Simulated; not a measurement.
# What PBE and PBE0 cost for C24H19F6PS2

C24H19F6PS2 (SMILES F[P-](F)(F)(F)(F)F.c1ccc(Sc2ccc([S+](c3ccccc3)c3ccccc3)cc2)cc1) has 52 atoms, and is taken here as neutral and with spin multiplicity 3, which need not be its ground state. A run at the PBE0-D4/def2-SVP level (569 basis functions) finished in 27 s, on one NVIDIA H100 GPU and 2 threads of an AMD EPYC 7R13 (Zen 3). Every run below took under a minute.

Neighbour distances: P–F 1.63 to 1.69 Å, C–S 1.77 to 1.79 Å, C–C 1.40 to 1.41 Å, C–H 1.10 Å. No bond of normal length joins PF6 and C24H19S2, which come within 2.23 Å. Single points, computed with an electronic-structure code. Settings: unrestricted; no search from other starts; density fitting. Hardware for each run: one NVIDIA H100 GPU and 2 threads of an AMD EPYC 7R13 (Zen 3).

| Method | Basis | Energy (hartree) | Dipole (D) | Wall time | Notes |
| --- | --- | --- | --- | --- | --- |
| PBE-D4 | def2-SVP (569 functions) | −2659.16617 | – | 17 s | started from an earlier run |
| B97 | STO-3G (196 functions) | −2629.32182 | 6.50 | 33 s | also forces |
| PBE0-D4 | def2-SVP (569 functions) | −2659.32739 | – | 27 s |  |

No ratio to PBE-D4/def2-SVP is drawn for B97/STO-3G or PBE0-D4/def2-SVP, since the runs differ in settings. A busy host probably lengthened the run of PBE-D4/def2-SVP.

The PBE0-D4/def2-SVP run was launched with `dft run in.yaml --threads 2 --pin off --events-out ev --progress --plain --max-ram 32768MiB --backend cuda --devices 0, --max-vram 18GiB`.

Each time is the wall time of a single run on a shared host, where other jobs can slow it. Other jobs may have used the GPU too. The times of the program are those of a development build of December 2026. The results hold for the settings shown, and need not be converged.
